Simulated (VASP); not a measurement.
# Timings for Sc4Re8: PBE and r²SCAN

The system is a disordered cell of composition Sc4Re8. A run at the r²SCAN level (12 atoms, 3×4×3 shifted k mesh) took 27 min in VASP, with 1 MPI rank on an Intel Xeon.

Cell: 12 atoms, edges of 6.876, 5.568 and 6.232 Å, angles of 71.7°, 99.7° and 88.4°, 18.54 Å³ per atom. Single point with forces and stress, computed with VASP 6.6.1. Settings: plane waves to 520 eV with PAW (Re, Sc_sv); a 3×4×3 shifted k mesh; no spin polarisation. r²SCAN took 27 min with 1 MPI rank on an Intel Xeon. Result: no gap, pressure 1.0 GPa, largest force 2.719 eV/Å.

The forces show that the atoms are well away from equilibrium. The time of r²SCAN includes a first step with PBE, which took 8.5 min.

Another structure of this composition: 12 atoms, edges of 7.111, 5.471 and 5.971 Å, angles of 71.8°, 79.6° and 93°, 17.97 Å³ per atom. Single point with forces, stress and fields on a grid, run with VASP 6.6.1. Settings: plane waves to 520 eV with PAW (Re, Sc_sv); a 2×3×3 k mesh; no spin polarisation. PBE took 4.7 min with 1 MPI rank on an Intel Xeon Platinum 8488C (Sapphire Rapids). Result: no gap, pressure 11.8 GPa, largest force 3.033 eV/Å.

The forces show that the atoms are well away from equilibrium.

Each step of the r²SCAN run was launched with `mpirun -np 1 vasp_std > vasp.out`.

Each time is the wall time of a single run on a shared host, where other jobs can slow it. The 2×3×3 mesh is coarse, and a denser one would cost more. Results belong to these settings; their convergence is not shown here.
